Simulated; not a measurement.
# Timings for C5H5FSe: r²SCAN and PBE0

C5H5FSe (SMILES Cc1c[se]cc1F) has 12 atoms, and is taken here as neutral and with spin multiplicity 3, which need not be its ground state. A run at the PBE0/def2-SVPD level (204 basis functions) took 28 s, on 2 threads of an Intel Xeon 6975P-C (Granite Rapids). Every run below took under a minute.

Neighbour distances: C–Se 1.87 to 1.88 Å, C–F 1.35 Å, C–C 1.37 to 1.50 Å, C–H 1.10 to 1.11 Å. Single point, computed with an electronic-structure code. Settings: def2-SVPD (204 functions); unrestricted. PBE0 took 28 s on 2 threads of an Intel Xeon 6975P-C (Granite Rapids). Result: energy −2693.68602 hartree.

Another geometry was used too. Neighbour distances: C–Se 1.85 to 1.86 Å, C–F 1.35 Å, C–C 1.36 to 1.49 Å, C–H 1.07 to 1.09 Å. Single point, computed with an electronic-structure code. Settings: def2-SVP (141 functions); unrestricted; no search from other starts. r²SCAN-D4 took 4.8 s on 4 threads of an Arm Neoverse V2. Result: energy −2694.11203 hartree.

The PBE0/def2-SVPD run was launched with `dft run input.yaml --threads 2 --pin off --max-ram 5220MiB --events-out events.jsonl --progress --plain --runs-dir runs`.

Each time is the wall time of a single run on a host shared with other jobs, which makes it rough. The program was a development build of December 2026, and later builds may differ in speed. Unless noted, its times include a search for a lower state from other starts. The results hold for the settings shown, and need not be converged.
